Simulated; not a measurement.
# GeH2OCl3F at 2 levels of theory: results, times and hardware

GeH2OCl3F has 8 atoms, and is taken here as neutral and with spin multiplicity 1. A geometry optimisation at the B3LYP-D4/def2-SVP level (124 basis functions) finished in 41 s, on 4 threads of an Arm Neoverse N1. Every run below took under a minute.

Neighbour distances at the start include: Ge–Cl 2.12 to 2.14 Å, Ge–F 1.71 Å, Ge–O 1.75 Å, Cl–H 1.33 Å. No bond of normal length joins GeHOCl2F and HCl, which come within 2.12 Å. Geometry optimisation, run with an electronic-structure code. Settings: def2-SVP (124 functions). B3LYP-D4 took 41 s on 4 threads of an Arm Neoverse N1. Result: energy −3633.28806 hartree, dipole 2.80 D.

Neighbour distances at the start include: Ge–Cl 2.11 to 2.12 Å, Ge–F 1.70 Å, Ge–O 1.72 Å, Cl–H 1.32 Å. No bond of normal length joins GeHOCl2F and HCl, which come within 2.12 Å. Geometry optimisation, computed with an electronic-structure code. Settings: def2-SVP (124 functions). HF took 34 s on 2 threads of an Arm Neoverse V1. Result: energy −3628.65695 hartree, dipole 0.51 D.

The B3LYP-D4 run was launched with `dft run input.yaml --threads 4 --pin off --max-ram 5120MiB --backend cpu --events-out ev --progress --plain --runs-dir out`.

Times are wall-clock times, each measured once on a shared host, where other jobs can slow it. The times of the program are those of a development build of December 2026. Unless noted, its times include a search for a lower state from other starts. The results hold for the settings shown, and need not be converged.
